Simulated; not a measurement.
What PBE and PBE0 cost for Zn6Te6

Zn6Te6 has 12 atoms, and is taken here as neutral and with spin multiplicity 3, which need not be its ground state. A run at the PBE0-D4/def2-TZVP level (588 basis functions) needed 28 s, on one NVIDIA H100 GPU and 2 threads of an AMD EPYC 7R13 (Zen 3). Every run below took under a minute.

Neighbour distances: Zn–Te 2.49 Å, Zn–Zn 2.99 to 3.04 Å. Single points, run with an electronic-structure code. Settings: def2-TZVP (588 functions); unrestricted; no search from other starts; density fitting; core potential. Hardware for each run: one NVIDIA H100 GPU and 2 threads of an AMD EPYC 7R13 (Zen 3).

Method     Energy (hartree)  Wall time  Notes
PBE-D4     −12283.35208      16 s       started from an earlier run
r²SCAN-D4  −12285.51478      27 s       started from an earlier run
PBE0-D4    −12283.55119      28 s

No ratio to PBE-D4 is drawn for r²SCAN-D4 or PBE0-D4, because of different settings or a start from an earlier run.

The PBE0-D4 run was launched with:
    dft run in.yaml --threads 2 --pin off --events-out ev --progress --plain --max-ram 32768MiB --backend cuda --devices 0, --max-vram 18GiB

Each time is the wall time of a single run on a host shared with other jobs, which makes it rough. Other jobs may have used the GPU too. The program was a development build of December 2026, and later builds may differ in speed. The results hold for the settings shown, and need not be converged.
